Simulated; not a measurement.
The cost of calculations on CH9NSi3

CH9NSi3 (SMILES N[SiH]1C[SiH2][SiH2]1) has 14 atoms, and is taken here as neutral and with spin multiplicity 1. A run at the CCSD(T)/def2-TZVPP level (314 basis functions) took 3.1 min, on 4 threads of an Intel Xeon 6975P-C (Granite Rapids).

Neighbour distances include: Si–Si 2.35 to 2.36 Å, Si–N 1.72 Å, Si–C 1.89 to 1.90 Å, Si–H 1.49 Å. Single points, computed with an electronic-structure code. Hardware for each run: 4 threads of an Intel Xeon 6975P-C (Granite Rapids).

Method     Basis                       Energy (hartree)  Correlation energy (hartree)  HOMO–LUMO gap (eV)  Dipole (D)  Wall time  Notes
PBE-D4     def2-TZVPP (314 functions)  −966.27730        –                             4.21                1.88        2.3 s      also forces
r²SCAN-D4  def2-TZVPP (314 functions)  −966.71291        –                             4.66                1.85        3.8 s      also forces
PBE0-D4    def2-TZVPP (314 functions)  −966.37725        –                             6.12                –           2.8 s
ωB97M-V    def2-TZVPP (314 functions)  −966.72297        –                             9.89                1.75        10 s       also forces
ωB97X-V    def2-TZVPP (314 functions)  −966.68069        –                             10.36               –           6.5 s
B2PLYP     def2-TZVPP (314 functions)  −966.39116        –                             –                   –           5.5 s      17 frozen orbitals
MP2        def2-QZVPP (594 functions)  −965.28835        −0.81079                      –                   –           24 s       17 frozen orbitals
CCSD(T)    def2-TZVPP (314 functions)  −965.30401        −0.85768                      –                   –           3.1 min    17 frozen orbitals

On like hardware and at like settings, r²SCAN-D4/def2-TZVPP took about 1.6 times as long as PBE-D4/def2-TZVPP, and ωB97M-V/def2-TZVPP about 4.3 times. No ratio to PBE-D4/def2-TZVPP is drawn for the other higher levels, since the runs differ in settings.

The CCSD(T)/def2-TZVPP run was launched with:
    dft run in.yaml --threads 4 --pin off --events-out ev --progress --plain --max-ram 10444MiB

Times are wall-clock times, each measured once on a host shared with other jobs, which makes it rough. The times of the program are those of a development build of December 2026. Unless noted, its times include a search for a lower state from other starts. Results belong to these settings; their convergence is not shown here.
